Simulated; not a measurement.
C3H5NS: results and run times by method

C3H5NS (SMILES Cc1cs[nH]1) has 10 atoms, and is taken here as neutral and with spin multiplicity 1. A run at the r²SCAN-D4/def2-SVP level (99 basis functions) needed 1.8 s, on 2 threads of an Arm Neoverse V1. Every run below took under ten seconds.

Neighbour distances include: N–S 1.74 Å, C–S 1.77 Å, C–N 1.41 Å, C–C 1.35 to 1.48 Å. Single points, run with an electronic-structure code. Each run used 2 threads of an Arm Neoverse V1.

Method     Basis                    Energy (hartree)  Wall time  Notes
r²SCAN-D4  def2-SVP (99 functions)  −569.82037        1.8 s      no search from other starts
HF         STO-3G (34 functions)    −561.96419        0.14 s

No cost ratio is given, since the runs differ in settings.

The r²SCAN-D4/def2-SVP run was launched with:
    dft run input.yaml --threads 2 --pin off --max-ram 4350MiB --events-out events.jsonl --progress --plain --runs-dir runs

Each time is the wall time of a single run on a shared host, where other jobs can slow it. The times of the program are those of a development build of December 2026. Unless noted, its times include a search for a lower state from other starts. The results hold for the settings shown, and need not be converged.
